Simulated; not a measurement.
# CuAlGeH3F at 2 levels of theory: results, times and hardware

CuAlGeH3F has 7 atoms, and is taken here as neutral and with spin multiplicity 1. A run at the r²SCAN-D4/def2-SVP level (110 basis functions) needed 2.8 s, on 2 threads of an Intel Xeon Platinum 8488C (Sapphire Rapids). Every run below took under ten seconds.

Neighbour distances include: Cu–Ge 2.50 Å, Al–Ge 2.40 Å, Cu–Al 2.94 Å, Al–F 1.65 Å. Single points, run with an electronic-structure code. Each run used 2 threads of an Intel Xeon Platinum 8488C (Sapphire Rapids).

| Method | Basis | Energy (hartree) | HOMO–LUMO gap (eV) | Wall time | Notes |
| --- | --- | --- | --- | --- | --- |
| r²SCAN-D4 | def2-SVP (110 functions) | −4060.87193 | 2.16 | 2.8 s | no search from other starts |
| HF | STO-3G (53 functions) | −4010.84798 | – | 4.8 s |  |

No ratio is drawn from the two times, since the runs differ in settings.

The r²SCAN-D4/def2-SVP run was launched with `dft run input.yaml --threads 2 --pin off --max-ram 4350MiB --events-out events.jsonl --progress --plain --runs-dir runs`.

Times are wall-clock times, each measured once on a shared host, where other jobs can slow it. The program was a development build of December 2026, and later builds may differ in speed. Unless noted, its times include a search for a lower state from other starts. Results belong to these settings; their convergence is not shown here.
